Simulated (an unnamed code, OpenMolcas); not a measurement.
# How long does CCSD(T) take for GeSiH6O?

GeSiH6O (SMILES [SiH3][O][GeH3]) has 9 atoms, and is taken here as neutral and with spin multiplicity 3, which need not be its ground state. A run at the CCSD(T)/def2-SVP level (94 basis functions) finished in 80 s in the unnamed code, on 1 thread of an Intel Xeon 6975P-C (Granite Rapids).

Neighbour distances: Ge–O 1.78 Å, Si–O 1.63 Å, Ge–H 1.53 to 1.54 Å, Si–H 1.48 to 1.49 Å. Single points, computed with the unnamed code. Settings: def2-SVP (94 functions); unrestricted. Hardware for each run: 1 thread of an Intel Xeon 6975P-C (Granite Rapids).

| Method | Energy (hartree) | Correlation energy (hartree) | Wall time | Notes |
| --- | --- | --- | --- | --- |
| PBE | −2444.16033 | – | 13 s |  |
| SVWN5 | −2439.82662 | – | 6.6 s |  |
| r²SCAN | −2444.64269 | – | 28 s |  |
| HF | −2442.02820 | – | 11 s |  |
| B3LYP | −2444.77937 | – | 16 s |  |
| HSE06 | −2444.22612 | – | 18 s |  |
| PBE0 | −2444.23512 | – | 18 s |  |
| PBE-QIDH | −2443.75398 | – | 20 s | 15 frozen orbitals |
| MP2 | −2442.52455 | −0.49635 | 11 s | 15 frozen orbitals |
| RPA@PBE | −2442.84990 | −0.91039 | 28 s | 15 frozen orbitals |
| CCSD(T) | −2442.59268 | −0.56448 | 80 s | 15 frozen orbitals |

No ratio to PBE is drawn for the higher levels, because of different settings or searches for a lower state. MP2 gives 88 % of the correlation energy of CCSD(T).

The geometry is the same as above. Single points, computed with OpenMolcas 26.06. Settings: def2-SVP (94 functions); unrestricted. Each one ran with 1 thread of an AMD EPYC 7R43 (Zen 3).

| Method | Energy (hartree) | Dipole (D) |
| --- | --- | --- |
| PBE | −2444.16033 | 0.95 |
| r²SCAN | −2444.64258 | 0.87 |
| HF | −2442.02820 | 1.86 |
| B3LYP | −2444.77937 | 0.90 |

The CCSD(T) run was launched with `dft run in.yaml --threads 1 --pin off --max-ram 3480MiB --events-out events.jsonl --progress --plain --runs-dir runs`.

Each time is the wall time of a single run on a host shared with other jobs, which makes it rough. The times of the unnamed code are those of a development build of December 2026. Unless noted, its times include a search for a lower state from other starts. Results belong to these settings; their convergence is not shown here.
